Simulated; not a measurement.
# How long does CCSD(T) take for C3H11GeInSi?

C3H11GeInSi (SMILES C[SiH2]C=[C]([GeH3])[InH2]) has 17 atoms, and is taken here as neutral and with spin multiplicity 1. A run at the CCSD(T)/def2-TZVPP level (387 basis functions) finished in 1.9 min, on one NVIDIA H100 GPU and 2 threads of an AMD EPYC 7R13 (Zen 3). Every run below took under five minutes.

Neighbour distances include: In–C 2.18 Å, Ge–C 1.95 Å, Si–C 1.86 to 1.87 Å, C–C 1.34 Å. Single points, run with an electronic-structure code. Settings: core potential. Hardware for each run: one NVIDIA H100 GPU and 2 threads of an AMD EPYC 7R13 (Zen 3).

| Method | Basis | Energy (hartree) | Correlation energy (hartree) | HOMO–LUMO gap (eV) | Dipole (D) | Wall time | Notes |
| --- | --- | --- | --- | --- | --- | --- | --- |
| BLYP-D4 | def2-TZVPP (387 functions) | −2677.52670 | – | 3.80 | – | 8.6 s |  |
| revPBE-D4 | def2-TZVPP (387 functions) | −2677.39835 | – | 3.90 | – | 10 s |  |
| B97M-V | def2-TZVPP (387 functions) | −2677.12218 | – | 4.18 | – | 13 s |  |
| r²SCAN-D4 | def2-TZVPP (387 functions) | −2677.53055 | – | 4.28 | 2.08 | 8.0 s | also forces |
| HSE06-D4 | def2-TZVPP (387 functions) | −2677.02563 | – | 4.89 | – | 9.0 s |  |
| PBE0-D4 | def2-TZVPP (387 functions) | −2677.04211 | – | 5.64 | – | 8.0 s |  |
| r²SCANh-D4 | def2-TZVPP (387 functions) | −2677.50308 | – | 4.95 | – | 8.5 s |  |
| PBE-QIDH | def2-TZVPP (387 functions) | −2676.39663 | – | – | – | 14 s | 21 frozen orbitals |
| MP2 | def2-QZVPP (742 functions) | −2675.25676 | −1.68225 | – | – | 28 s | 21 frozen orbitals |
| RPA@PBE | def2-TZVPP (387 functions) | −2675.37379 | −1.95732 | – | – | 14 s | 21 frozen orbitals |
| CCSD(T) | def2-TZVPP (387 functions) | −2674.81220 | −1.29544 | – | – | 1.9 min | 21 frozen orbitals |

No ratio to BLYP-D4/def2-TZVPP is drawn for the higher levels, because of different settings or a GPU on a shared host.

The CCSD(T)/def2-TZVPP run was launched with `dft run in.yaml --threads 2 --pin off --events-out ev --progress --plain --max-ram 32768MiB --backend cuda --devices 0, --max-vram 18GiB`.

Each time is the wall time of a single run on a host shared with other jobs, which makes it rough. Other jobs may have used the GPU too. The times of the program are those of a development build of December 2026. Unless noted, its times include a search for a lower state from other starts. The results hold for the settings shown, and need not be converged.
